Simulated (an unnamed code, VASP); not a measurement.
# Al4SbP3: results and run times by method

The system is a crystal of composition Al4SbP3. A run at the HSE06 level (8 atoms, 2×4×2 k mesh) finished in 68 s in the unnamed code, on 4 threads of an Arm Neoverse V1.

Cell: 8 atoms, space group Pm, edges of 6.552, 3.982 and 6.906 Å, angles of 90°, 22.52 Å³ per atom. Single points with forces, stress and bands on a path, computed with the unnamed code. Settings: no spin polarisation. Each run used 4 threads of an Arm Neoverse V1.
- PBE (plane waves to 420 eV with PAW; 4×6×4 mesh): 14 s; gap 0.78 eV, pressure 1.3 GPa, largest force 0.074 eV/Å
- r²SCAN (plane waves to 500 eV with PAW; 4×6×4 mesh): 14 s; gap 1.07 eV, pressure 0.0 GPa, largest force 0.003 eV/Å
- HSE06 (plane waves to 420 eV with PAW; 2×4×2 mesh; also fields on a grid): 68 s; gap 1.39 eV, pressure −0.2 GPa, largest force 0.050 eV/Å
- PBE0 (plane waves to 420 eV with PAW; 2×4×2 mesh): 69 s; gap 2.07 eV, pressure −0.3 GPa, largest force 0.049 eV/Å

No ratio to PBE is drawn for r²SCAN, HSE06 or PBE0, since the runs differ in settings.

Starting cell: 8 atoms, space group Pm, edges of 6.582, 4.007 and 6.947 Å, angles of 90°, 22.90 Å³ per atom. Relaxation of cell and atoms, computed with VASP 6.6.1. Settings: plane waves to 550 eV with PAW (Al, P, Sb); a 4×6×4 k mesh; no spin polarisation. r²SCAN result: relaxed volume 22.48 Å³/atom, gap 1.03 eV.

The HSE06 run was launched with `dft run input.yaml --threads 4 --pin off --max-ram 6451MiB --backend cpu --events-out ev --progress --plain --runs-dir out`.

Times are wall-clock times, each measured once on a host shared with other jobs, which makes it rough. The unnamed code was a development build of December 2026, and later builds may differ in speed. Gaps are read on the k mesh, which can miss the band edges. The results hold for the settings shown, and need not be converged.
